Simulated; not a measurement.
# What PBEsol and HSE06 cost for B24HO36

The system is a supercell of composition B24HO36 with a charge of +1 per cell. A run at the HSE06 level (61 atoms, 1×1×1 shifted k mesh) took 31 s, on 8 threads of an Intel Xeon Platinum 8375C (Ice Lake), building on an earlier run. Every run below took under a minute.

Cell: 61 atoms, edges of 11.257, 11.257 and 9.429 Å, angles of 131.3°, 131.3° and 84°, 8.98 Å³ per atom. Single points with forces, computed with an electronic-structure code. Settings: no spin polarisation.
- PBEsol (plane waves to 420 eV with PAW (an earlier set); 2×2×2 shifted mesh; started from an earlier run; also populations and analysis of states): 10 s on 8 threads of an Intel Xeon Platinum 8375C (Ice Lake); gap 6.33 eV, largest force 0.053 eV/Å
- r²SCAN (plane waves to 500 eV with PAW (an earlier set); 1×1×1 shifted mesh): 6.8 s on 8 threads of an Intel Xeon Platinum 8375C (Ice Lake); gap 7.41 eV, largest force 0.470 eV/Å
- HSE06 (plane waves to 420 eV with PAW (an earlier set); 1×1×1 shifted mesh; started from an earlier run; also populations and analysis of states): 31 s on 8 threads of an Intel Xeon Platinum 8375C (Ice Lake); gap 8.52 eV, largest force 0.637 eV/Å
- HSE06 (plane waves to 420 eV with PAW (an earlier set); 1×1×1 shifted mesh; started from an earlier run; also populations and analysis of states): 13 s on one NVIDIA H100 GPU and 2 threads of an AMD EPYC 7R13 (Zen 3); gap 8.52 eV, largest force 0.637 eV/Å

No ratio to PBEsol is drawn for r²SCAN, HSE06 (CPU) or HSE06 (GPU), since the runs differ in hardware or settings.

The HSE06 (CPU) run was launched with `dft run input.yaml --threads 8 --pin off --max-ram 19783MiB --backend cpu --events-out ev --progress --plain --runs-dir out`.

Each time is the wall time of a single run on a host shared with other jobs, which makes it rough. Other jobs may have used the GPU too. The times of the program are those of a development build of December 2026. Gaps lie between the cell's highest filled and lowest empty level on the k mesh. The 1×1×1 and 2×2×2 meshes are coarse, and a denser one would cost more. Results belong to these settings; their convergence is not shown here.
